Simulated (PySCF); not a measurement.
# How long does B3LYP take for C5H7BrGaN?

C5H7BrGaN (SMILES [GaH3-][n+]1ccc(Br)cc1) has 15 atoms, and is taken here as neutral and with spin multiplicity 1. An NMR calculation at the B3LYP/pcSseg-1 level (219 basis functions) needed 42 s in PySCF, on 1 thread of an Arm Neoverse V1. Every run below took under a minute.

Neighbour distances include: C–Br 1.87 Å, Ga–N 2.13 Å, C–N 1.34 Å, C–C 1.39 Å. NMR calculations, computed with PySCF 2.14.0 (with in-house routines). Settings: pcSseg-1 (219 functions); density fitting. Hardware for each run: 1 thread of an Arm Neoverse V1.
- B3LYP: 42 s; mean C shielding 31.0 ppm, mean H shielding 24.80 ppm, HOMO–LUMO gap 4.71 eV
- PBE0 (continuum solvent, tetrahydrofuran): 42 s; mean C shielding 36.1 ppm, mean H shielding 24.64 ppm, HOMO–LUMO gap 5.89 eV

No cost ratio is given, since the runs differ in settings.

Times are wall-clock times, each measured once on a host shared with other jobs, which makes it rough. Results belong to these settings; their convergence is not shown here.
